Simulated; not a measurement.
# C2H6Cl2NY at 2 levels of theory: results, times and hardware

C2H6Cl2NY has 12 atoms, and is taken here as neutral and with spin multiplicity 1. A run at the CCSD(T)/def2-SVP level (139 basis functions) needed 48 s, on 2 threads of an Arm Neoverse V2. Every run below took under a minute.

Neighbour distances include: Y–Cl 2.47 Å, Y–N 2.26 Å, Y–C 2.33 Å, C–N 1.28 to 1.44 Å. Single points, run with an electronic-structure code. Settings: core potential. Each run used 2 threads of an Arm Neoverse V2.

| Method | Basis | Energy (hartree) | Correlation energy (hartree) | Wall time | Notes |
| --- | --- | --- | --- | --- | --- |
| MP2 | def2-TZVPP (317 functions) | −1092.01555 | −1.19531 | 12 s | 13 frozen orbitals |
| CCSD(T) | def2-SVP (139 functions) | −1091.34115 | −0.98908 | 48 s | 13 frozen orbitals |

No cost ratio is given, since the runs differ in settings.

The CCSD(T)/def2-SVP run was launched with `dft run input.yaml --threads 2 --pin off --max-ram 6090MiB --events-out events.jsonl --progress --plain --runs-dir runs`.

Each time is the wall time of a single run on a host shared with other jobs, which makes it rough. The times of the program are those of a development build of December 2026. Unless noted, its times include a search for a lower state from other starts. The results hold for the settings shown, and need not be converged.
